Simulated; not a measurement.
The cost of calculations on C5H14Si

C5H14Si has 20 atoms, and is taken here as neutral and with spin multiplicity 1. A run at the CCSD(T)/def2-SVP level (158 basis functions) finished in 36 s, on 4 threads of an Arm Neoverse V1, building on an earlier run. Every run below took under a minute.

Neighbour distances: Si–C 1.89 to 1.92 Å, C–C 1.54 Å, Si–H 1.51 Å, C–H 1.11 Å. Single points, computed with an electronic-structure code. Settings: no search from other starts; started from an earlier run. Hardware for each run: 4 threads of an Arm Neoverse V1.

Method        Basis                      Energy (hartree)  Correlation energy (hartree)  HOMO–LUMO gap (eV)  Dipole (D)  Wall time  Notes
PBE-D4        def2-TZVP (276 functions)  −488.11356        –                             6.48                0.74        4.3 s      also forces
r²SCAN-D4     def2-TZVP (276 functions)  −488.39187        –                             7.26                –           6.5 s
CAM-B3LYP-D4  def2-TZVP (276 functions)  −488.44011        –                             10.62               –           5.5 s
LC-ωPBE       def2-TZVP (276 functions)  −488.33714        –                             13.16               –           4.1 s
PBE0-D4       def2-TZVP (276 functions)  −488.18388        –                             8.46                –           6.0 s
B2PLYP        def2-TZVP (276 functions)  −488.20971        –                             –                   –           8.0 s      10 frozen orbitals
MP2           def2-TZVP (276 functions)  −487.49710        −0.98740                      –                   –           5.0 s      10 frozen orbitals
CCSD(T)       def2-SVP (158 functions)   −487.15784        −0.95736                      –                   –           36 s       10 frozen orbitals

No ratio to PBE-D4/def2-TZVP is drawn for the higher levels, since the runs differ in settings.

The CCSD(T)/def2-SVP run was launched with:
    dft run in.yaml --threads 4 --pin off --events-out ev --progress --plain --max-ram 4787MiB

Times are wall-clock times, each measured once on a shared host, where other jobs can slow it. The times of the program are those of a development build of December 2026. The results hold for the settings shown, and need not be converged.
